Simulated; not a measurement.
# The cost of calculations on GaAlH3O

GaAlH3O (SMILES [O]1[AlH2-][GaH]1) has 6 atoms, and is taken here with a charge of −1 and with spin multiplicity 1. A run at the CCSD(T)/def2-SVPD level (109 basis functions) finished in 4.8 s, on 2 threads of an Arm Neoverse V2. Every run below took under ten seconds.

Neighbour distances include: Ga–Al 2.52 Å, Ga–O 1.93 Å, Al–O 1.78 Å, Ga–H 1.65 Å. Single points, computed with an electronic-structure code. Each run used 2 threads of an Arm Neoverse V2.

| Method | Basis | Energy (hartree) | Correlation energy (hartree) | HOMO–LUMO gap (eV) | Wall time | Notes |
| --- | --- | --- | --- | --- | --- | --- |
| PBE0 | def2-TZVPD (164 functions) | −2243.97874 | – | 3.86 | 4.5 s | also forces |
| MP2 | def2-TZVPPD (193 functions) | −2242.44570 | −0.57912 | – | 3.9 s | 15 frozen orbitals |
| CCSD(T) | def2-SVPD (109 functions) | −2241.98470 | −0.54096 | – | 4.8 s | 15 frozen orbitals |

No ratio to PBE0/def2-TZVPD is drawn for MP2/def2-TZVPPD or CCSD(T)/def2-SVPD, since the runs differ in settings.

The CCSD(T)/def2-SVPD run was launched with `dft run input.yaml --threads 2 --pin off --max-ram 4350MiB --events-out events.jsonl --progress --plain --runs-dir runs`.

Each time is the wall time of a single run on a host shared with other jobs, which makes it rough. The times of the program are those of a development build of December 2026. Unless noted, its times include a search for a lower state from other starts. Results belong to these settings; their convergence is not shown here.
